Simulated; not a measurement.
# The cost of calculations on LiSiH3S

LiSiH3S (SMILES [Li][S][SiH3]) has 6 atoms, and is taken here as neutral and with spin multiplicity 1. A run at the CCSD(T)/def2-TZVPP level (145 basis functions) finished in 41 s, on 2 threads of an AMD EPYC 7B13 (Zen 3). Every run below took under a minute.

Neighbour distances: Si–S 2.09 Å, Li–S 2.05 Å, Si–H 1.46 to 1.54 Å. The geometry need not be a minimum. Single points with forces, run with an electronic-structure code. Settings: def2-TZVPP (145 functions). Hardware for each run: 2 threads of an AMD EPYC 7B13 (Zen 3).

| Method | Energy (hartree) | Correlation energy (hartree) | HOMO–LUMO gap (eV) | Dipole (D) | Wall time | Notes |
| --- | --- | --- | --- | --- | --- | --- |
| PBE-D4 | −696.73614 | – | – | 7.14 | 1.4 s |  |
| r²SCAN-D4 | −697.02738 | – | – | 7.36 | 2.5 s |  |
| PBE0-D4 | −696.80576 | – | 4.73 | 7.26 | 1.9 s |  |
| ωB97M-V | −697.02643 | – | – | 7.27 | 5.5 s |  |
| CCSD(T) | −696.14608 | −0.40187 | – | – | 41 s | 10 frozen orbitals |

With matching settings and hardware, r²SCAN-D4 took about 1.9 times as long as PBE-D4, ωB97M-V about 4.1 times and CCSD(T) about 30 times.

The CCSD(T) run was launched with `dft run in.yaml --threads 2 --pin off --events-out ev --progress --plain --max-ram 3481MiB`.

Times are wall-clock times, each measured once on a host shared with other jobs, which makes it rough. The times of the program are those of a development build of December 2026. Unless noted, its times include a search for a lower state from other starts. Results belong to these settings; their convergence is not shown here.
